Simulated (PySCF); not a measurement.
# What KT2 and PBE0 cost for C6H11OPS

C6H11OPS (SMILES CC(=O)P1CCSCC1) has 20 atoms, and is taken here as neutral and with spin multiplicity 1. An NMR calculation at the PBE0/pcSseg-1 level (222 basis functions) took 47 s in PySCF, on 1 thread of an Arm Neoverse V2.

Neighbour distances include: C–S 1.81 to 1.82 Å, C–P 1.85 to 1.87 Å, C–O 1.21 Å, C–C 1.51 to 1.53 Å. NMR calculations, run with PySCF 2.14.0 (with in-house routines). Settings: pcSseg-1 (222 functions); density fitting. Each run used 1 thread of an Arm Neoverse V2.
- KT2: 61 s; mean C shielding 121.6 ppm, mean H shielding 28.80 ppm, HOMO–LUMO gap 3.53 eV
- PBE0 (continuum solvent, tetrahydrofuran): 47 s; mean C shielding 120.4 ppm, mean H shielding 28.85 ppm, HOMO–LUMO gap 5.74 eV

No cost ratio is given, since the runs differ in settings.

Each time is the wall time of a single run on a host shared with other jobs, which makes it rough. The results hold for the settings shown, and need not be converged.
